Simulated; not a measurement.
What HF and r²SCAN cost for InSi2H4F

InSi2H4F has 8 atoms, and is taken here as neutral and with spin multiplicity 1. A run at the r²SCAN-D4/def2-SVP level (96 basis functions) needed 5.4 s, on 1 thread of an Intel Xeon at 2.5 GHz (Skylake/Cascade Lake). Every run below took under ten seconds.

Neighbour distances: In–F 2.07 Å, Si–Si 2.23 Å, Si–H 1.47 to 1.49 Å. No bond of normal length joins InF and Si2H4, which come within 3.31 Å. Single points, computed with an electronic-structure code. Hardware for each run: 1 thread of an Intel Xeon at 2.5 GHz (Skylake/Cascade Lake).

Method     Basis                    Energy (hartree)  HOMO–LUMO gap (eV)  Wall time  Notes
r²SCAN-D4  def2-SVP (96 functions)  −871.05513        2.24                5.4 s      no search from other starts; core potential
HF         STO-3G (54 functions)    −6354.28292       –                   2.1 s

No cost ratio is given, since the runs differ in settings.

The r²SCAN-D4/def2-SVP run was launched with:
    dft run input.yaml --threads 1 --pin off --max-ram 2610MiB --events-out events.jsonl --progress --plain --runs-dir runs

Times are wall-clock times, each measured once on a host shared with other jobs, which makes it rough. The times of the program are those of a development build of December 2026. Unless noted, its times include a search for a lower state from other starts. Results belong to these settings; their convergence is not shown here.
